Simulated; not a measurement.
# C16H11NS at 3 levels of theory: results, times and hardware

C16H11NS (SMILES Cc1cccc2nc3sc4ccccc4c3cc12) has 29 atoms, and is taken here as neutral and with spin multiplicity 1. A run at the PBE0-D4/def2-TZVP level (630 basis functions) needed 27 s, on 8 threads of an Intel Xeon Platinum 8259CL (Cascade Lake). Every run below took under a minute.

Neighbour distances: C–S 1.75 to 1.76 Å, C–N 1.30 to 1.35 Å, C–C 1.36 to 1.50 Å, C–H 1.08 to 1.09 Å. Single points, computed with an electronic-structure code. Hardware for each run: 8 threads of an Intel Xeon Platinum 8259CL (Cascade Lake).

| Method | Basis | Energy (hartree) | HOMO–LUMO gap (eV) | Wall time | Notes |
| --- | --- | --- | --- | --- | --- |
| r²SCAN-D4 | def2-SVP (311 functions) | −1068.30661 | 2.93 | 5.4 s | no search from other starts |
| HF | STO-3G (105 functions) | −1051.83494 | – | 1.4 s |  |

No ratio is drawn from the two times, since the runs differ in settings.

Another geometry was used too. Neighbour distances: C–S 1.76 to 1.77 Å, C–N 1.31 to 1.36 Å, C–C 1.38 to 1.50 Å, C–H 1.09 to 1.10 Å. Single point, computed with an electronic-structure code. Settings: def2-TZVP (630 functions). PBE0-D4 took 27 s on 8 threads of an Intel Xeon Platinum 8259CL (Cascade Lake). Result: energy −1068.66441 hartree.

The PBE0-D4/def2-TZVP run was launched with `dft run input.yaml --threads 8 --pin off --max-ram 20880MiB --events-out events.jsonl --progress --plain --runs-dir runs`.

Each time is the wall time of a single run on a shared host, where other jobs can slow it. The times of the program are those of a development build of December 2026. Unless noted, its times include a search for a lower state from other starts. The results hold for the settings shown, and need not be converged.
